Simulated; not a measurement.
# How long does r²SCAN take for Ga108As107N?

The system is a supercell of composition Ga108As107N. A run at the r²SCAN level (216 atoms, 1×1×1 k mesh) needed 6.9 min, on 16 threads of an Intel Xeon at 2.7 GHz. Every run below took under ten minutes.

Cell: 216 atoms, edges of 16.960 Å, angles of 90°, 22.58 Å³ per atom. Single points, run with an electronic-structure code. Settings: a 1×1×1 k mesh; no spin polarisation. Each run used 16 threads of an Intel Xeon at 2.7 GHz.
- PBEsol (plane waves to 420 eV with PAW): 97 s; gap 0.30 eV
- r²SCAN (plane waves to 500 eV with PAW; also analysis of states): 6.9 min; gap 0.81 eV

No cost ratio is given, since the runs differ in settings.

The r²SCAN run was launched with `dft run input.yaml --threads 16 --pin off --max-ram 98304MiB --backend cpu --events-out ev --progress --plain --runs-dir out`.

Each time is the wall time of a single run on a host shared with other jobs, which makes it rough. The times of the program are those of a development build of December 2026. Gaps lie between the cell's highest filled and lowest empty level on the k mesh. Results belong to these settings; their convergence is not shown here.
